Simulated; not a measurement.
# AlH3O2BrF: results and run times by method

AlH3O2BrF has 8 atoms, and is taken here as neutral and with spin multiplicity 1. A run at the CCSD(T)/def2-TZVPP level (225 basis functions) took 71 s, on 8 threads of an AMD EPYC 7R43 (Zen 3).

Neighbour distances include: Al–Br 2.34 Å, Al–F 2.02 Å, Al–O 1.68 Å, F–H 0.95 Å. Single points, run with an electronic-structure code. Each one ran with 8 threads of an AMD EPYC 7R43 (Zen 3).

| Method | Basis | Energy (hartree) | Correlation energy (hartree) | HOMO–LUMO gap (eV) | Wall time | Notes |
| --- | --- | --- | --- | --- | --- | --- |
| LDA | def2-TZVPP (225 functions) | −3062.68872 | – | – | 0.85 s |  |
| PBE-D4 | def2-TZVPP (225 functions) | −3068.23937 | – | – | 1.1 s |  |
| B97M-V | def2-TZVPP (225 functions) | −3068.40708 | – | – | 3.8 s |  |
| r²SCAN-D4 | def2-TZVPP (225 functions) | −3068.86523 | – | – | 2.1 s |  |
| HF | STO-3G (45 functions) | −3031.28035 | – | – | 0.15 s |  |
| B3LYP-D4 | def2-TZVPP (225 functions) | −3069.07632 | – | – | 1.6 s |  |
| PBE0-D4 | def2-TZVPP (225 functions) | −3068.35072 | – | 8.40 | 1.8 s |  |
| ωB97M-V | def2-TZVPP (225 functions) | −3068.78999 | – | – | 3.9 s |  |
| PBE-QIDH | def2-TZVPP (225 functions) | −3067.92610 | – | – | 2.8 s | 17 frozen orbitals |
| MP2 | def2-QZVPP (420 functions) | −3067.14728 | −1.49810 | – | 9.0 s | 17 frozen orbitals |
| RPA@PBE | def2-TZVPP (225 functions) | −3067.17820 | −1.66136 | – | 2.6 s | 17 frozen orbitals |
| CCSD(T) | def2-TZVPP (225 functions) | −3066.73396 | −1.15389 | – | 71 s | 17 frozen orbitals |

At the same numerical settings on the same kind of machine, PBE-QIDH/def2-TZVPP took about 2.4 times as long as PBE-D4/def2-TZVPP, RPA@PBE/def2-TZVPP about 2.2 times and CCSD(T)/def2-TZVPP about 62 times. No ratio to PBE-D4/def2-TZVPP is drawn for MP2/def2-QZVPP, since the runs differ in settings.

The CCSD(T)/def2-TZVPP run was launched with `dft run in.yaml --threads 8 --pin off --events-out ev --progress --plain --max-ram 19148MiB`.

Times are wall-clock times, each measured once on a shared host, where other jobs can slow it. The times of the program are those of a development build of December 2026. Unless noted, its times include a search for a lower state from other starts. Results belong to these settings; their convergence is not shown here.
